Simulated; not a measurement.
# How long does CCSD(T) take for BGeH5Cl?

BGeH5Cl has 8 atoms, and is taken here as neutral and with spin multiplicity 2. A run at the CCSD(T)/def2-TZVPP level (191 basis functions) needed 34 s, on 8 threads of an AMD EPYC 9R45 (Zen 5). Every run below took under a minute.

Neighbour distances: Ge–Cl 2.41 Å, B–Ge 2.04 Å, Ge–H 1.52 to 1.69 Å, B–H 1.19 Å. The geometry comes from a search for a transition state. Single points, computed with an electronic-structure code. Settings: unrestricted. Each one ran with 8 threads of an AMD EPYC 9R45 (Zen 5).

| Method | Basis | Energy (hartree) | Correlation energy (hartree) | Wall time | Notes |
| --- | --- | --- | --- | --- | --- |
| BLYP-D4 | def2-TZVPP (191 functions) | −2565.04420 | – | 0.70 s |  |
| PBE-D4 | def2-TZVPP (191 functions) | −2564.45515 | – | 0.70 s |  |
| B97M-V | def2-TZVPP (191 functions) | −2564.50947 | – | 2.1 s |  |
| r²SCAN-D4 | def2-TZVPP (191 functions) | −2564.94920 | – | 1.2 s |  |
| HF | STO-3G (37 functions) | −2533.51460 | – | 0.15 s |  |
| B3LYP-D4 | def2-TZVPP (191 functions) | −2565.08532 | – | 1.0 s |  |
| PBE0-D4 | def2-TZVPP (191 functions) | −2564.55443 | – | 0.95 s |  |
| ωB97M-V | def2-TZVPP (191 functions) | −2564.82751 | – | 2.5 s |  |
| PBE-QIDH | def2-TZVPP (191 functions) | −2564.13123 | – | 1.4 s | 15 frozen orbitals |
| MP2 | def2-QZVPP (366 functions) | −2563.31766 | −0.86367 | 4.8 s | 15 frozen orbitals |
| RPA@PBE | def2-TZVPP (191 functions) | −2563.33217 | −0.99229 | 1.2 s | 15 frozen orbitals |
| CCSD(T) | def2-TZVPP (191 functions) | −2563.03932 | −0.64167 | 34 s | 15 frozen orbitals |

No ratio to PBE-D4/def2-TZVPP is drawn for the higher levels, because of different settings or searches for a lower state.

The CCSD(T)/def2-TZVPP run was launched with `dft run in.yaml --threads 8 --pin off --events-out ev --progress --plain --max-ram 19148MiB`.

Each time is the wall time of a single run on a shared host, where other jobs can slow it. The times of the program are those of a development build of December 2026. Unless noted, its times include a search for a lower state from other starts. The results hold for the settings shown, and need not be converged.
